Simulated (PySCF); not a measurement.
# What BHandHLYP and PBE0 cost for C2H12B6

C2H12B6 has 20 atoms, and is taken here as neutral and with spin multiplicity 1. An NMR calculation at the PBE0/6-311G** level (216 basis functions) took 33 s in PySCF, on 1 thread of an Arm Neoverse V1. Every run below took under a minute.

Neighbour distances include: C–C 1.33 Å, B–C 1.55 Å, B–B 1.62 to 1.98 Å, C–H 1.08 to 1.09 Å. NMR calculations, run with PySCF 2.14.0 (with in-house routines). Settings: density fitting. Hardware for each run: 1 thread of an Arm Neoverse V1.
- BHandHLYP (pcSseg-1, 196 functions; continuum solvent, chloroform): 28 s; mean C shielding 41.5 ppm, mean H shielding 28.92 ppm, HOMO–LUMO gap 7.00 eV
- PBE0 (6-311G**, 216 functions): 33 s; mean C shielding 48.2 ppm, mean H shielding 28.67 ppm, HOMO–LUMO gap 5.09 eV

No cost ratio is given, since the runs differ in settings.

Each time is the wall time of a single run on a host shared with other jobs, which makes it rough. The results hold for the settings shown, and need not be converged.
